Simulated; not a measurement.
# C2H6BN at 2 levels of theory: results, times and hardware

C2H6BN has 10 atoms, and is taken here with a charge of +1 and with spin multiplicity 2. A run at the PBE0/cc-pVTZ-DK level (204 basis functions) needed 10 s, on 2 threads of an Arm Neoverse V1. Every run below took under a minute.

Neighbour distances: C–N 1.26 to 1.44 Å, B–C 1.55 Å, C–H 1.09 to 1.11 Å, B–H 1.19 to 1.20 Å. Single point with forces, computed with an electronic-structure code. Settings: cc-pVTZ-DK (204 functions); unrestricted. PBE0 took 10 s on 2 threads of an Arm Neoverse V1. Result: energy −158.92804 hartree.

Another geometry was used too. Neighbour distances: C–N 0.95 to 1.24 Å, B–C 1.66 Å, C–H 1.16 to 1.20 Å, B–H 0.96 to 1.20 Å. No bond of normal length joins C2H5BN and H, which come within 1.57 Å. The geometry need not be a minimum. Single point with forces, run with an electronic-structure code. Settings: STO-3G (26 functions); restricted open-shell. PBE took 3.3 s on 2 threads of an Arm Neoverse V1. Result: energy −156.30267 hartree.

The PBE0/cc-pVTZ-DK run was launched with `dft run in.yaml --threads 2 --pin off --events-out ev --progress --plain --max-ram 4352MiB`.

Times are wall-clock times, each measured once on a shared host, where other jobs can slow it. The program was a development build of December 2026, and later builds may differ in speed. Unless noted, its times include a search for a lower state from other starts. The results hold for the settings shown, and need not be converged.
